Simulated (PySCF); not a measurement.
C7H5N, SMILES `N#Cc1ccccc1`.

PySCF calculation, def2-SVP basis, gas phase; geometry: GFN2-xTB.

Geometry (Å), atoms numbered from 1:

```
N1      -3.1686   -0.0006    0.0000
C2      -2.0222    0.0003    0.0000
C3      -0.6078    0.0005    0.0000
C4       0.0869    1.2098    0.0000
C5       1.4686    1.2023    0.0000
C6       2.1594   -0.0003    0.0000
C7       1.4688   -1.2020    0.0000
C8       0.0871   -1.2097    0.0000
H9      -0.4618    2.1401    0.0000
H10      2.0096    2.1368    0.0000
H11      3.2392   -0.0006    0.0000
H12      2.0100   -2.1364    0.0000
H13     -0.4614   -2.1402    0.0000
```

[The picture that belongs here is missing.]

Natural orbitals of the π active space, CASSCF(8,8), singlet state, in order of falling occupation.

What are the natural occupation numbers?

Answer. A 1.96, B 1.94, C 1.90, D 1.90, E 0.11, F 0.10, G 0.05, H 0.03.

How multiconfigurational is the state?

Answer. The leading determinant weighs 0.86; the effective number of unpaired electrons, Σ n²(2−n)², is 0.18; the lowest weakly occupied orbital holds 0.11 e, as in an ordinary closed-shell π system. The active space lowers the energy by 2.70 eV against Hartree–Fock.

Where does the lowest triplet lie relative to the singlet, at this geometry and within this active space?

Answer. 4.16 eV above it by NEVPT2 (+3.73 eV by CASSCF).

Timing: the PySCF run behind this (13 atoms in its input) took 75 s of wall time on one thread of Intel Xeon Platinum 8259CL (Skylake/Cascade Lake). The host was shared, so the time is rough.
